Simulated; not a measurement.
# Timings for C4H7NS: LDA, CCSD(T) and more

C4H7NS (SMILES C=CNC(=C)S) has 13 atoms, and is taken here as neutral and with spin multiplicity 1. A run at the CCSD(T)/def2-TZVPP level (295 basis functions) needed 2.8 min, on 4 threads of an Intel Xeon 6975P-C (Granite Rapids). Every run below took under five minutes.

Neighbour distances include: C–S 1.76 Å, C–N 1.38 Å, C–C 1.33 to 1.34 Å, S–H 1.35 Å. Single points, computed with an electronic-structure code. Each run used 4 threads of an Intel Xeon 6975P-C (Granite Rapids).

| Method | Basis | Energy (hartree) | Correlation energy (hartree) | HOMO–LUMO gap (eV) | Dipole (D) | Wall time | Notes |
| --- | --- | --- | --- | --- | --- | --- | --- |
| LDA | def2-TZVPP (295 functions) | −606.36018 | – | 3.67 | – | 1.1 s |  |
| revPBE-D4 | def2-TZVPP (295 functions) | −609.53365 | – | 3.72 | – | 1.6 s |  |
| B97M-V | def2-TZVPP (295 functions) | −609.52401 | – | 4.14 | – | 4.8 s |  |
| r²SCAN-D4 | def2-TZVPP (295 functions) | −609.47897 | – | 4.07 | 1.16 | 3.1 s | also forces |
| HSE06-D4 | def2-TZVPP (295 functions) | −609.22431 | – | 4.88 | – | 2.6 s |  |
| LC-ωPBE | def2-TZVPP (295 functions) | −609.36528 | – | 10.33 | – | 2.0 s |  |
| PBE0-D4 | def2-TZVPP (295 functions) | −609.24426 | – | 5.64 | – | 2.1 s |  |
| PBE-QIDH | def2-TZVPP (295 functions) | −609.11190 | – | – | – | 4.8 s | 10 frozen orbitals |
| MP2 | def2-QZVPP (565 functions) | −608.69292 | −1.10480 | – | – | 22 s | 10 frozen orbitals |
| RPA@PBE | def2-TZVPP (295 functions) | −609.18975 | −1.68773 | – | – | 4.3 s | 10 frozen orbitals |
| CCSD(T) | def2-TZVPP (295 functions) | −608.69952 | −1.13204 | – | – | 2.8 min | 10 frozen orbitals |

At the same numerical settings on the same kind of machine, PBE-QIDH/def2-TZVPP took about 4.5 times as long as LDA/def2-TZVPP, RPA@PBE/def2-TZVPP about 4.1 times and CCSD(T)/def2-TZVPP about 160 times. No ratio to LDA/def2-TZVPP is drawn for r²SCAN-D4/def2-TZVPP or MP2/def2-QZVPP, since the runs differ in settings.

Each time is the wall time of a single run on a host shared with other jobs, which makes it rough. The program was a development build of December 2026, and later builds may differ in speed. Unless noted, its times include a search for a lower state from other starts. The results hold for the settings shown, and need not be converged.
